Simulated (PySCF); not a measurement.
# How long does CCSD(T) take for SiBr4?

SiBr4 has 5 atoms, and is taken here with a charge of +1 and with spin multiplicity 2. A run at the CCSD(T)/def2-SVP level (146 basis functions) took 3.6 min in PySCF, on 4 threads of an AMD EPYC 7R43 (Zen 3). Every run below took under ten minutes.

Neighbour distances: Br–Br 2.94 Å, Si–Br 2.14 to 2.26 Å. Single points, run with PySCF 2.14.0. Settings: unrestricted; density fitting. Hardware for each run: 4 threads of an AMD EPYC 7R43 (Zen 3).

| Method | Basis | Energy (hartree) | Correlation energy (hartree) | Wall time | Notes |
| --- | --- | --- | --- | --- | --- |
| PBE-D4 | def2-TZVPP (234 functions) | −10584.27774 | – | 26 s |  |
| SVWN5 | def2-TZVPP (234 functions) | −10570.64573 | – | 18 s |  |
| r²SCAN-D4 | def2-TZVPP (234 functions) | −10585.87180 | – | 41 s |  |
| B3LYP-D4 | def2-TZVPP (234 functions) | −10586.08706 | – | 22 s |  |
| PBE0-D4 | def2-TZVPP (234 functions) | −10584.65050 | – | 4.9 min |  |
| ωB97M-V | def2-TZVPP (234 functions) | −10585.35927 | – | 73 s |  |
| B2PLYP | def2-TZVPP (234 functions) | −10584.15383 | – | 2.9 min | 61 frozen orbitals |
| MP2 | def2-TZVPP (234 functions) | −10579.17714 | −0.73832 | 89 s | 61 frozen orbitals |
| CCSD(T) | def2-SVP (146 functions) | −10577.68084 | −0.62013 | 3.6 min | 61 frozen orbitals |

With matching settings and hardware, ωB97M-V/def2-TZVPP took about 2.9 times as long as PBE-D4/def2-TZVPP, B2PLYP/def2-TZVPP about 6.8 times and MP2/def2-TZVPP about 3.5 times. No ratio to PBE-D4/def2-TZVPP is drawn for CCSD(T)/def2-SVP, since the runs differ in settings.

The CCSD(T)/def2-SVP run was launched with `python input.py`.

Each time is the wall time of a single run on a host shared with other jobs, which makes it rough. Results belong to these settings; their convergence is not shown here.
